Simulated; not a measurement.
# How long does CCSD(T) take for C4H5F2Ga?

C4H5F2Ga (SMILES C=CC(F)=[CH][GaH][F]) has 12 atoms, and is taken here as neutral and with spin multiplicity 1. A run at the CCSD(T)/def2-SVP level (141 basis functions) finished in 35 s, on 4 threads of an Arm Neoverse V2. Every run below took under a minute.

Neighbour distances include: Ga–F 1.76 Å, Ga–C 1.93 Å, C–F 1.35 Å, C–C 1.34 to 1.45 Å. Single points, run with an electronic-structure code. Each run used 4 threads of an Arm Neoverse V2.

| Method | Basis | Energy (hartree) | Correlation energy (hartree) | Wall time | Notes |
| --- | --- | --- | --- | --- | --- |
| MP2 | def2-TZVPP (304 functions) | −2278.01629 | −1.35556 | 7.8 s | 15 frozen orbitals |
| CCSD(T) | def2-SVP (141 functions) | −2277.15796 | −1.16915 | 35 s | 15 frozen orbitals |

No ratio is drawn from the two times, since the runs differ in settings.

Another geometry was used too. Neighbour distances include: Ga–F 1.75 Å, Ga–C 2.01 Å, C–F 1.40 Å, C–C 1.33 to 1.44 Å. Single point, computed with an electronic-structure code. Settings: def2-SVP (141 functions); no search from other starts. r²SCAN-D4 took 2.0 s on 4 threads of an Arm Neoverse V2. Result: energy −2279.26533 hartree.

The CCSD(T)/def2-SVP run was launched with `dft run input.yaml --threads 4 --pin off --max-ram 7830MiB --events-out events.jsonl --progress --plain --runs-dir runs`.

Times are wall-clock times, each measured once on a host shared with other jobs, which makes it rough. The program was a development build of December 2026, and later builds may differ in speed. Unless noted, its times include a search for a lower state from other starts. Results belong to these settings; their convergence is not shown here.
